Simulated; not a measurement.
# How long does CCSD(T) take for CH7Ge2NSi?

CH7Ge2NSi (SMILES N#[C][GeH2][SiH2][GeH3]) has 12 atoms, and is taken here as neutral and with spin multiplicity 1. A run at the CCSD(T)/def2-SVP level (145 basis functions) needed 54 s, on 2 threads of an Arm Neoverse V2. Every run below took under a minute.

Neighbour distances include: Ge–Si 2.39 to 2.40 Å, Ge–C 1.94 Å, C–N 1.17 Å, Ge–H 1.55 Å. Single points, run with an electronic-structure code. Each one ran with 2 threads of an Arm Neoverse V2.
- MP2 (def2-TZVPP, 298 functions; 25 frozen orbitals): 17 s; energy −4537.08521 hartree, correlation energy −0.98516 hartree
- CCSD(T) (def2-SVP, 145 functions; 25 frozen orbitals): 54 s; energy −4536.27620 hartree, correlation energy −0.91776 hartree

No ratio is drawn from the two times, since the runs differ in settings.

Another geometry was used too. Neighbour distances include: Ge–Si 2.34 to 2.35 Å, Ge–C 1.91 Å, C–N 1.15 Å, Ge–H 1.50 to 1.51 Å. Single point, run with an electronic-structure code. Settings: def2-SVP (145 functions); no search from other starts. r²SCAN-D4 took 4.2 s on 2 threads of an Arm Neoverse V2. Result: energy −4539.76559 hartree, HOMO–LUMO gap 6.63 eV.

The CCSD(T)/def2-SVP run was launched with `dft run input.yaml --threads 2 --pin off --max-ram 5220MiB --events-out events.jsonl --progress --plain --runs-dir runs`.

Each time is the wall time of a single run on a shared host, where other jobs can slow it. The program was a development build of December 2026, and later builds may differ in speed. Unless noted, its times include a search for a lower state from other starts. Results belong to these settings; their convergence is not shown here.
